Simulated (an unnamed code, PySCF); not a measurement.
# Timings for C5H9P: r²SCAN, CCSD(T) and more

C5H9P (SMILES CC1=CCCP1) has 15 atoms, and is taken here as neutral and with spin multiplicity 1. A run at the CCSD(T)/def2-SVP level (133 basis functions) finished in 16 s in the unnamed code, on 4 threads of an Arm Neoverse V1.

Neighbour distances: C–P 1.87 to 1.89 Å, C–C 1.35 to 1.54 Å, P–H 1.45 Å, C–H 1.10 to 1.12 Å. Single points, run with the unnamed code. Hardware for each run: 4 threads of an Arm Neoverse V1.

| Method | Basis | Energy (hartree) | Correlation energy (hartree) | Wall time | Notes |
| --- | --- | --- | --- | --- | --- |
| MP2 | def2-TZVPP (323 functions) | −536.36554 | −0.98892 | 9.0 s | 10 frozen orbitals |
| CCSD(T) | def2-SVP (133 functions) | −535.95663 | −0.90897 | 16 s | 10 frozen orbitals |

No cost ratio is given, since the runs differ in settings.

Another geometry was used too. Neighbour distances: C–P 1.84 to 1.86 Å, C–C 1.33 to 1.53 Å, P–H 1.41 Å, C–H 1.08 to 1.10 Å. NMR calculation with field gradients, run with PySCF 2.14.0 (with in-house routines). Settings: pcSseg-1 (154 functions); density fitting; PBE0. Result: mean C shielding 111.0 ppm, mean H shielding 28.83 ppm, HOMO–LUMO gap 6.79 eV.

Neighbour distances: C–P 1.84 to 1.86 Å, C–C 1.33 to 1.53 Å, P–H 1.41 Å, C–H 1.08 to 1.10 Å. Single point, run with the unnamed code. Settings: def2-SVP (133 functions); no search from other starts. r²SCAN-D4 took 1.9 s on 4 threads of an Arm Neoverse V1. Result: energy −536.88553 hartree.

The CCSD(T)/def2-SVP run was launched with `dft run input.yaml --threads 4 --pin off --max-ram 7830MiB --events-out events.jsonl --progress --plain --runs-dir runs`.

Times are wall-clock times, each measured once on a host shared with other jobs, which makes it rough. The unnamed code was a development build of December 2026, and later builds may differ in speed. Unless noted, its times include a search for a lower state from other starts. The results hold for the settings shown, and need not be converged.
